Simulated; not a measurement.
# What PBE and CCSD(T) cost for SiNH6Cl

SiNH6Cl has 9 atoms, and is taken here as neutral and with spin multiplicity 1. A run at the CCSD(T)/def2-TZVPP level (199 basis functions) needed 56 s, on 2 threads of an Arm Neoverse V1.

Neighbour distances include: Si–Cl 2.07 Å, Si–N 1.70 Å, Si–H 1.48 Å, N–H 1.01 Å. No bond of normal length joins SiNH4Cl and H2, which come within 2.80 Å. Single points, run with an electronic-structure code. Each run used 2 threads of an Arm Neoverse V1.

| Method | Basis | Energy (hartree) | Correlation energy (hartree) | HOMO–LUMO gap (eV) | Wall time | Notes |
| --- | --- | --- | --- | --- | --- | --- |
| LDA | def2-TZVPP (199 functions) | −804.99313 | – | – | 1.4 s |  |
| PBE-D4 | def2-TZVPP (199 functions) | −807.74038 | – | – | 2.2 s |  |
| B97M-V | def2-TZVPP (199 functions) | −807.95123 | – | – | 11 s |  |
| r²SCAN-D4 | def2-TZVPP (199 functions) | −808.06560 | – | – | 4.4 s |  |
| HF | STO-3G (29 functions) | −797.43568 | – | – | 0.10 s |  |
| B3LYP-D4 | def2-TZVPP (199 functions) | −808.21015 | – | – | 2.8 s |  |
| PBE0-D4 | def2-TZVPP (199 functions) | −807.81491 | – | 8.48 | 2.9 s |  |
| ωB97M-V | def2-TZVPP (199 functions) | −808.07246 | – | – | 9.0 s |  |
| B2PLYP | def2-TZVPP (199 functions) | −807.85637 | – | – | 4.9 s | 11 frozen orbitals |
| MP2 | def2-QZVPP (377 functions) | −807.11676 | −0.61049 | – | 18 s | 11 frozen orbitals |
| RPA@PBE | def2-TZVPP (199 functions) | −807.41530 | −0.97405 | – | 4.7 s | 11 frozen orbitals |
| CCSD(T) | def2-TZVPP (199 functions) | −807.11215 | −0.63157 | – | 56 s | 11 frozen orbitals |

With matching settings and hardware, B2PLYP/def2-TZVPP took about 2.3 times as long as PBE-D4/def2-TZVPP, RPA@PBE/def2-TZVPP about 2.2 times and CCSD(T)/def2-TZVPP about 26 times. No ratio to PBE-D4/def2-TZVPP is drawn for MP2/def2-QZVPP, since the runs differ in settings.

The CCSD(T)/def2-TZVPP run was launched with `dft run in.yaml --threads 2 --pin off --events-out ev --progress --plain --max-ram 4352MiB`.

Each time is the wall time of a single run on a host shared with other jobs, which makes it rough. The times of the program are those of a development build of December 2026. Unless noted, its times include a search for a lower state from other starts. The results hold for the settings shown, and need not be converged.
